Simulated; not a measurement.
# Timings for HfSiH2: PBE, CCSDT(Q) and more

HfSiH2 has 4 atoms, and is taken here with a charge of +1 and with spin multiplicity 4, which need not be its ground state. A run at the CCSDT(Q)/def2-SVP level (60 basis functions) finished in 1.8 min, on 1 thread of an Arm Neoverse V1. Every run below took under five minutes.

Neighbour distances: Hf–Si 2.60 Å, Si–H 1.48 Å. Single points, computed with an electronic-structure code. Settings: core potential.

| Method | Basis | Energy (hartree) | Correlation energy (hartree) | Wall time | Hardware | Notes |
| --- | --- | --- | --- | --- | --- | --- |
| PBE | def2-SVP (60 functions) | −338.06337 | – | 48 s | 1 thread, Arm Neoverse V1 | unrestricted |
| revPBE | def2-SVP (60 functions) | −338.19671 | – | 48 s | 1 thread, Arm Neoverse V1 | unrestricted |
| r²SCAN | def2-SVP (60 functions) | −338.19235 | – | 91 s | 1 thread, Arm Neoverse V1 | unrestricted |
| HF | def2-SVP (60 functions) | −337.12793 | – | 6.5 s | 1 thread, Arm Neoverse V1 | unrestricted |
| B3LYP | def2-SVP (60 functions) | −338.23499 | – | 28 s | 1 thread, Arm Neoverse V1 | unrestricted |
| PBE0 | def2-SVP (60 functions) | −338.06059 | – | 32 s | 1 thread, Arm Neoverse V1 | unrestricted |
| ωB97M-V | def2-SVP (60 functions) | −338.07889 | – | 2.6 min | 1 thread, Arm Neoverse V1 | unrestricted |
| B2PLYP | def2-SVP (60 functions) | −337.89018 | – | 37 s | 1 thread, Arm Neoverse V1 | 9 frozen orbitals; unrestricted |
| RPA@PBE | def2-SVP (60 functions) | −337.38435 | −0.28160 | 1.9 min | 1 thread, Arm Neoverse V1 | 9 frozen orbitals; unrestricted |
| SC-NEVPT2(9,11) | def2-SVP (60 functions) | −337.25175 | – | 2.9 min | 1 thread, Arm Neoverse V1 | frozen core; restricted open-shell |
| CCSD(T) | def2-SVP (60 functions) | −337.27810 | −0.15017 | 35 s | 1 thread, Arm Neoverse V1 | 9 frozen orbitals; unrestricted |
| CCSD(T) | def2-TZVPP (126 functions) | −337.42493 | −0.18047 | 54 s | 1 × NVIDIA H100 + 2 threads, AMD EPYC 7R13 (Zen 3) | 9 frozen orbitals; unrestricted; also forces |
| CCSDT(Q) | def2-SVP (60 functions) | −337.27983 | −0.15189 | 1.8 min | 1 thread, Arm Neoverse V1 | 9 frozen orbitals; unrestricted |

No ratio to PBE/def2-SVP is drawn for the higher levels, because of different hardware or settings or searches for a lower state. CCSDT(Q)/def2-SVP lies 1.73 millihartree below CCSD(T)/def2-SVP.

Another geometry was used too. Neighbour distances: Hf–Si 2.59 Å, Si–H 1.46 to 1.56 Å. The geometry need not be a minimum. Single points, run with an electronic-structure code. Settings: def2-SVP (60 functions); unrestricted; core potential. Hardware for each run: 1 thread of an Arm Neoverse V1.

| Method | Energy (hartree) | Correlation energy (hartree) | Wall time | Notes |
| --- | --- | --- | --- | --- |
| PBE | −338.06172 | – | 31 s |  |
| MP2 | −337.24118 | −0.11577 | 11 s | 9 frozen orbitals |

No ratio is drawn from the two times, since the runs differ in settings.

The CCSDT(Q)/def2-SVP run was launched with `dft run in.yaml --threads 1 --pin off --events-out ev --progress --plain --max-ram 2393MiB`.

Each time is the wall time of a single run on a shared host, where other jobs can slow it. Other jobs may have used the GPU too. The times of the program are those of a development build of December 2026. Unless noted, its times include a search for a lower state from other starts. Results belong to these settings; their convergence is not shown here.
